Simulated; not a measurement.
# The cost of calculations on CH5FOSi2

CH5FOSi2 (SMILES F[SiH]1OC[SiH2]1) has 10 atoms, and is taken here as neutral and with spin multiplicity 1. A run at the CCSD(T)/def2-TZVPP level (247 basis functions) finished in 2.4 min, on 4 threads of an Arm Neoverse V1.

Neighbour distances include: Si–Si 2.32 Å, Si–F 1.60 Å, Si–O 1.66 Å, Si–C 1.93 Å. Single points, run with an electronic-structure code. Each run used 4 threads of an Arm Neoverse V1.

| Method | Basis | Energy (hartree) | Correlation energy (hartree) | HOMO–LUMO gap (eV) | Dipole (D) | Wall time | Notes |
| --- | --- | --- | --- | --- | --- | --- | --- |
| BLYP-D4 | def2-TZVPP (247 functions) | −795.31993 | – | 5.50 | – | 2.2 s |  |
| revPBE-D4 | def2-TZVPP (247 functions) | −795.17802 | – | 5.49 | – | 2.1 s |  |
| B97M-V | def2-TZVPP (247 functions) | −795.14462 | – | 5.86 | – | 10 s |  |
| r²SCAN-D4 | def2-TZVPP (247 functions) | −795.19832 | – | 5.97 | 2.00 | 5.0 s | also forces |
| HSE06-D4 | def2-TZVPP (247 functions) | −794.86569 | – | 6.70 | – | 3.5 s |  |
| PBE0-D4 | def2-TZVPP (247 functions) | −794.88907 | – | 7.47 | – | 3.1 s |  |
| ωB97X-V | def2-TZVPP (247 functions) | −795.19015 | – | 11.80 | – | 8.5 s |  |
| B2PLYP | def2-TZVPP (247 functions) | −794.97224 | – | – | – | 6.0 s | 13 frozen orbitals |
| MP2 | def2-QZVPP (461 functions) | −794.12267 | −0.96006 | – | – | 21 s | 13 frozen orbitals |
| RPA@PBE | def2-TZVPP (247 functions) | −794.51343 | −1.45090 | – | – | 4.9 s | 13 frozen orbitals |
| CCSD(T) | def2-TZVPP (247 functions) | −794.09349 | −0.95941 | – | – | 2.4 min | 13 frozen orbitals |

On like hardware and at like settings, B2PLYP/def2-TZVPP took about 2.7 times as long as BLYP-D4/def2-TZVPP, RPA@PBE/def2-TZVPP about 2.2 times and CCSD(T)/def2-TZVPP about 65 times. No ratio to BLYP-D4/def2-TZVPP is drawn for r²SCAN-D4/def2-TZVPP or MP2/def2-QZVPP, since the runs differ in settings.

The CCSD(T)/def2-TZVPP run was launched with `dft run in.yaml --threads 4 --pin off --events-out ev --progress --plain --max-ram 10444MiB`.

Each time is the wall time of a single run on a host shared with other jobs, which makes it rough. The times of the program are those of a development build of December 2026. Unless noted, its times include a search for a lower state from other starts. Results belong to these settings; their convergence is not shown here.
